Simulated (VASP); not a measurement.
# The cost of calculations on LiBeH3

The system is a crystal of composition LiBeH3. A run at the r²SCAN level (20 atoms, 6×5×6 k mesh) took 16 min in VASP, with 1 MPI rank on an Intel Xeon Platinum 8259CL (Cascade Lake).

Cell: 20 atoms, space group Pnma, edges of 4.536, 6.299 and 4.410 Å, angles of 90°, 6.30 Å³ per atom. Single points with forces, stress and field gradients, computed with VASP 6.6.1. Settings: a 6×5×6 k mesh; no spin polarisation.
- PBE (plane waves to 650 eV with PAW (Be, H, Li_sv)): 3.9 min with 1 MPI rank on an Intel Xeon Platinum 8488C (Sapphire Rapids); gap 2.33 eV, pressure −0.8 GPa, largest force 0.020 eV/Å
- RPBE (plane waves to 650 eV with PAW (Be, H, Li_sv)): 3.8 min with 1 MPI rank on an Intel Xeon Platinum 8488C (Sapphire Rapids); gap 2.40 eV, pressure 1.0 GPa, largest force 0.016 eV/Å
- r²SCAN (plane waves to 520 eV with PAW (Be, H, Li_sv)): 16 min with 1 MPI rank on an Intel Xeon Platinum 8259CL (Cascade Lake); gap 2.65 eV, largest force 0.092 eV/Å

No ratio to PBE is drawn for r²SCAN, since the runs differ in hardware and settings. The time of r²SCAN includes a first step with PBE, which took 5.2 min.

Each step of the r²SCAN run was launched with `mpirun -np 1 vasp_std > vasp.out`.

Each time is the wall time of a single run on a host shared with other jobs, which makes it rough. Gaps are read on the k mesh, which can miss the band edges. The results hold for the settings shown, and need not be converged.
